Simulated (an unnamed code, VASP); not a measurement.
# The cost of calculations on Y10RuAl3

The system is a periodic cell of composition Y10RuAl3. A run at the r²SCAN level (28 atoms, 4×4×4 k mesh) needed 3.0 min in the unnamed code, on 2 threads of an Arm Neoverse V1.

Cell: 28 atoms, space group P6_3/mmc, edges of 9.589, 9.589 and 9.594 Å, angles of 90°, 90° and 120°, 27.28 Å³ per atom. Single points with forces, stress, populations and field gradients, run with the unnamed code. Settings: a 4×4×4 k mesh; no spin polarisation. Each one ran with 2 threads of an Arm Neoverse V1.
- PBE (plane waves to 550 eV with PAW; also fields on a grid): 2.3 min; no gap, pressure 0.1 GPa, largest force 0.002 eV/Å
- r²SCAN (plane waves to 500 eV with PAW): 3.0 min; no gap, pressure 0.3 GPa, largest force 0.110 eV/Å

No ratio is drawn from the two times, since the runs differ in settings.

The cell is the same as above. Single point with forces, stress and field gradients, run with VASP 6.6.1. Settings: plane waves to 520 eV with PAW (Al, Ru_pv, Y_sv); a 4×4×4 k mesh; no spin polarisation. r²SCAN result: no gap, pressure 0.3 GPa, largest force 0.093 eV/Å.

The r²SCAN (unnamed code) run was launched with `dft run input.yaml --threads 2 --pin off --max-ram 5120MiB --backend cpu --events-out ev --progress --plain --runs-dir out`.

Times are wall-clock times, each measured once on a host shared with other jobs, which makes it rough. The unnamed code was a development build of December 2026, and later builds may differ in speed. The results hold for the settings shown, and need not be converged.
